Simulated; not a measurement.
# The cost of calculations on Li4Te2

Li4Te2 has 6 atoms, and is taken here with a charge of +1 and with spin multiplicity 2. A run at the CCSD(T)/def2-SVP level (88 basis functions) finished in 8.5 s, on 4 threads of an AMD EPYC 9B45 (Zen 5), building on an earlier run. Every run below took under ten seconds.

Neighbour distances: Li–Te 2.52 to 2.63 Å. Single points, computed with an electronic-structure code. Settings: unrestricted; no search from other starts; core potential; started from an earlier run. Each run used 4 threads of an AMD EPYC 9B45 (Zen 5).

| Method | Basis | Energy (hartree) | Correlation energy (hartree) | Wall time | Notes |
| --- | --- | --- | --- | --- | --- |
| PBE-D4 | def2-TZVP (156 functions) | −566.04430 | – | 1.1 s | also forces |
| revPBE-D4 | def2-TZVP (156 functions) | −566.23983 | – | 1.0 s |  |
| r²SCAN-D4 | def2-TZVP (156 functions) | −566.34583 | – | 1.7 s |  |
| LC-ωPBE | def2-TZVP (156 functions) | −566.14180 | – | 2.8 s |  |
| PBE0-D4 | def2-TZVP (156 functions) | −566.09859 | – | 1.9 s |  |
| CCSD(T) | def2-SVP (88 functions) | −564.09912 | −0.27262 | 8.5 s | 8 frozen orbitals |

No ratio to PBE-D4/def2-TZVP is drawn for the higher levels, since the runs differ in settings. The T1 diagnostic reaches 0.049, so coupled cluster is less dependable here than usual.

The CCSD(T)/def2-SVP run was launched with `dft run in.yaml --threads 4 --pin off --events-out ev --progress --plain --max-ram 3916MiB`.

Each time is the wall time of a single run on a host shared with other jobs, which makes it rough. The times of the program are those of a development build of December 2026. The results hold for the settings shown, and need not be converged.
